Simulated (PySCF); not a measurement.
# What PBE and B3LYP cost for C9H8NO3

C9H8NO3 (SMILES O=C([O-])CN=Cc1ccccc1O) has 21 atoms, and is taken here with a charge of −1 and with spin multiplicity 1. An NMR calculation at the B3LYP/pcSseg-1 level (261 basis functions) took 3.6 min in PySCF, on 1 thread of an Intel Xeon Platinum 8375C (Ice Lake). Every run below took under five minutes.

Neighbour distances include: C–O 1.22 to 1.34 Å, C–N 1.29 to 1.38 Å, C–C 1.38 to 1.68 Å, O–H 1.01 Å. NMR calculations, run with PySCF 2.14.0 (with in-house routines). Settings: pcSseg-1 (261 functions); density fitting. Each one ran with 1 thread of an Intel Xeon Platinum 8375C (Ice Lake).

| Method | Mean C shielding (ppm) | Mean H shielding (ppm) | HOMO–LUMO gap (eV) | Wall time | Notes |
| --- | --- | --- | --- | --- | --- |
| PBE | 53.4 | 24.46 | 2.09 | 4.8 min |  |
| B3LYP | 49.0 | 24.60 | 3.50 | 3.6 min |  |
| PBE0 | 54.8 | 24.39 | 3.85 | 2.9 min | also fields on a grid |

No ratio to PBE is drawn for B3LYP or PBE0, because of different settings or possibly different loads on the hosts. A busy host probably lengthened the runs of PBE, B3LYP and PBE0.

Times are wall-clock times, each measured once on a shared host, where other jobs can slow it. Results belong to these settings; their convergence is not shown here.
